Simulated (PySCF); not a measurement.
# What BLYP and M06-L cost for TbH3S3

TbH3S3 has 7 atoms, and is taken here as neutral and with spin multiplicity 1. A run at the M06-L level (102 basis functions) took 7.3 s in PySCF, on 2 threads of an Arm Neoverse V2, building on an earlier run. Every run below took under ten seconds.

Neighbour distances: Tb–S 2.59 Å, S–H 1.35 Å. Single points with forces, computed with PySCF 2.14.0. Settings: Tb lcecp-1-SVP with ECP54, S def2-SVP, H def2-SVP (102 functions); density fitting; 8 f electrons in the core, outside the multiplicity; started from an earlier run. Hardware for each run: 2 threads of an Arm Neoverse V2.
- BLYP: 5.1 s; energy −1232.60396 hartree, HOMO–LUMO gap 2.91 eV, dipole 0.30 D
- M06-L: 7.3 s; energy −1232.66973 hartree, HOMO–LUMO gap 4.18 eV, dipole 0.34 D

No ratio is drawn from the two times, because of a start from an earlier run.

The M06-L run was launched with `OMP_NUM_THREADS=2 python run.py`.

Each time is the wall time of a single run on a host shared with other jobs, which makes it rough. The results hold for the settings shown, and need not be converged.
